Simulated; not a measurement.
# CH3ClFNOSi: results and run times by method

CH3ClFNOSi (SMILES C=N[Si](O)(F)Cl) has 9 atoms, and is taken here as neutral and with spin multiplicity 1. A run at the CCSD(T)/def2-TZVPP level (250 basis functions) took 2.8 min, on 4 threads of an Arm Neoverse V2. Every run below took under five minutes.

Neighbour distances include: Si–Cl 2.03 Å, Si–F 1.58 Å, Si–O 1.62 Å, Si–N 1.71 Å. Single points, run with an electronic-structure code. Each run used 4 threads of an Arm Neoverse V2.

| Method | Basis | Energy (hartree) | Correlation energy (hartree) | HOMO–LUMO gap (eV) | Dipole (D) | Wall time | Notes |
| --- | --- | --- | --- | --- | --- | --- | --- |
| BLYP-D4 | def2-TZVPP (250 functions) | −1019.71038 | – | 3.80 | – | 1.9 s |  |
| revPBE-D4 | def2-TZVPP (250 functions) | −1019.52924 | – | 3.79 | – | 1.8 s |  |
| B97M-V | def2-TZVPP (250 functions) | −1019.48810 | – | 4.51 | – | 8.5 s |  |
| r²SCAN-D4 | def2-TZVPP (250 functions) | −1019.56494 | – | 4.25 | 2.21 | 4.1 s | also forces |
| BHLYP-D4 | def2-TZVPP (250 functions) | −1019.63433 | – | 8.94 | – | 3.2 s |  |
| HSE06-D4 | def2-TZVPP (250 functions) | −1019.16659 | – | 5.52 | – | 3.3 s |  |
| PBE0-D4 | def2-TZVPP (250 functions) | −1019.19318 | – | 6.32 | – | 3.0 s |  |
| PBE-QIDH | def2-TZVPP (250 functions) | −1018.98748 | – | – | – | 5.5 s | 14 frozen orbitals |
| MP2 | def2-QZVPP (458 functions) | −1018.40815 | −1.23764 | – | – | 19 s | 14 frozen orbitals |
| RPA@PBE | def2-TZVPP (250 functions) | −1018.84112 | −1.77886 | – | – | 4.8 s | 14 frozen orbitals |
| CCSD(T) | def2-TZVPP (250 functions) | −1018.35166 | −1.21636 | – | – | 2.8 min | 14 frozen orbitals |

On like hardware and at like settings, PBE-QIDH/def2-TZVPP took about 2.8 times as long as BLYP-D4/def2-TZVPP, RPA@PBE/def2-TZVPP about 2.5 times and CCSD(T)/def2-TZVPP about 86 times. No ratio to BLYP-D4/def2-TZVPP is drawn for r²SCAN-D4/def2-TZVPP or MP2/def2-QZVPP, since the runs differ in settings.

The CCSD(T)/def2-TZVPP run was launched with `dft run in.yaml --threads 4 --pin off --events-out ev --progress --plain --max-ram 10444MiB`.

Times are wall-clock times, each measured once on a shared host, where other jobs can slow it. The times of the program are those of a development build of December 2026. Unless noted, its times include a search for a lower state from other starts. The results hold for the settings shown, and need not be converged.
